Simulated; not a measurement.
The cost of calculations on CHNSi2

CHNSi2 (SMILES N#C[Si]#[SiH]) has 5 atoms, and is taken here as neutral and with spin multiplicity 1. A run at the r²SCAN-D4/def2-SVP level (69 basis functions) finished in 0.90 s, on 1 thread of an Intel Xeon 6975P-C (Granite Rapids). Every run below took under ten seconds.

Neighbour distances: Si–Si 2.27 Å, Si–C 1.87 Å, C–N 1.15 Å, Si–H 1.52 Å. Single points, run with an electronic-structure code. Each run used 1 thread of an Intel Xeon 6975P-C (Granite Rapids).

Method     Basis                    Energy (hartree)  HOMO–LUMO gap (eV)  Wall time  Notes
r²SCAN-D4  def2-SVP (69 functions)  −671.95090        1.17                0.90 s     no search from other starts
HF         STO-3G (29 functions)    −662.79977        –                   0.12 s

No ratio is drawn from the two times, since the runs differ in settings.

The r²SCAN-D4/def2-SVP run was launched with:
    dft run input.yaml --threads 1 --pin off --max-ram 2610MiB --events-out events.jsonl --progress --plain --runs-dir runs

Times are wall-clock times, each measured once on a host shared with other jobs, which makes it rough. The program was a development build of December 2026, and later builds may differ in speed. Unless noted, its times include a search for a lower state from other starts. Results belong to these settings; their convergence is not shown here.
